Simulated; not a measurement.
# C3H4Na at 4 levels of theory: results, times and hardware

C3H4Na (SMILES CC#[C][NaH-]) has 8 atoms, and is taken here with a charge of −1 and with spin multiplicity 1. A run at the CCSD(T)/def2-SVPD level (110 basis functions) took 10 s, on 2 threads of an Arm Neoverse V1. Every run below took under a minute.

Neighbour distances: Na–C 2.36 Å, C–C 1.24 to 1.46 Å, Na–H 2.04 Å, C–H 1.11 Å. Single points, run with an electronic-structure code. Each one ran with 2 threads of an Arm Neoverse V1.
- PBE0 (def2-TZVPD, 182 functions; also forces): 4.8 s; energy −278.74166 hartree, HOMO–LUMO gap 3.61 eV
- MP2 (def2-TZVPPD, 214 functions; 4 frozen orbitals): 4.5 s; energy −278.42876 hartree, correlation energy −0.68253 hartree
- CCSD(T) (def2-SVPD, 110 functions; 4 frozen orbitals): 10 s; energy −278.06201 hartree, correlation energy −0.50146 hartree

No ratio to PBE0/def2-TZVPD is drawn for MP2/def2-TZVPPD or CCSD(T)/def2-SVPD, since the runs differ in settings.

Another geometry was used too. Neighbour distances: Na–C 2.27 Å, C–C 1.21 to 1.47 Å, Na–H 1.68 Å, C–H 1.10 Å. Single point, run with an electronic-structure code. Settings: def2-SVPD (110 functions); no search from other starts. r²SCAN-D4 took 1.9 s on 2 threads of an Arm Neoverse V1. Result: energy −278.68925 hartree.

The CCSD(T)/def2-SVPD run was launched with `dft run input.yaml --threads 2 --pin off --max-ram 4350MiB --events-out events.jsonl --progress --plain --runs-dir runs`.

Times are wall-clock times, each measured once on a host shared with other jobs, which makes it rough. The times of the program are those of a development build of December 2026. Unless noted, its times include a search for a lower state from other starts. The results hold for the settings shown, and need not be converged.
